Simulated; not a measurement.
# C3H6Te at 2 levels of theory: results, times and hardware

C3H6Te (SMILES CC=C[TeH]) has 10 atoms, and is taken here as neutral and with spin multiplicity 1. A run at the r²SCAN-D4/def2-SVP level (98 basis functions) took 1.0 s, on 2 threads of an Intel Xeon Platinum 8375C (Ice Lake).

Neighbour distances: C–Te 2.11 Å, C–C 1.32 to 1.49 Å, Te–H 1.64 Å, C–H 1.08 to 1.09 Å. Single points, computed with an electronic-structure code. Each one ran with 2 threads of an Intel Xeon Platinum 8375C (Ice Lake).
- r²SCAN-D4 (def2-SVP, 98 functions; no search from other starts; core potential): 1.0 s; energy −385.84716 hartree
- HF (STO-3G, 48 functions): 0.28 s; energy −6662.79256 hartree

No ratio is drawn from the two times, since the runs differ in settings.

The r²SCAN-D4/def2-SVP run was launched with `dft run input.yaml --threads 2 --pin off --max-ram 4350MiB --events-out events.jsonl --progress --plain --runs-dir runs`.

Each time is the wall time of a single run on a host shared with other jobs, which makes it rough. The program was a development build of December 2026, and later builds may differ in speed. Unless noted, its times include a search for a lower state from other starts. The results hold for the settings shown, and need not be converged.
